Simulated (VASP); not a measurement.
Timings for TiMo2Si6: LDA and r²SCAN

The system is a crystal of composition TiMo2Si6. A run at the r²SCAN level (9 atoms, 8×8×6 k mesh) finished in 22 min in VASP, with 1 MPI rank on an AMD EPYC (Zen 5).

Cell: 9 atoms, space group C222, edges of 4.681, 4.681 and 6.487 Å, angles of 90°, 90° and 119.6°, 13.74 Å³ per atom. Single points with forces, stress and fields on a grid, run with VASP 6.6.1. Settings: an 8×8×6 k mesh; no spin polarisation. Each one ran with 1 MPI rank on an AMD EPYC (Zen 5).

Method  Basis                           Gap (eV)  Pressure (GPa)  Largest force (eV/Å)  Wall time
LDA     PAW (Mo_sv, Si, Ti_sv), 500 eV  none      −7.5            0.090                 5.2 min
r²SCAN  PAW (Mo_sv, Si, Ti_sv), 550 eV  none      −2.9            0.093                 22 min

No ratio is drawn from the two times, since the runs differ in settings. The time of r²SCAN includes a first step with PBE, which took 5.5 min.

Each step of the r²SCAN run was launched with:
    mpirun -np 1 vasp_std > vasp.out

Times are wall-clock times, each measured once on a shared host, where other jobs can slow it. The results hold for the settings shown, and need not be converged.
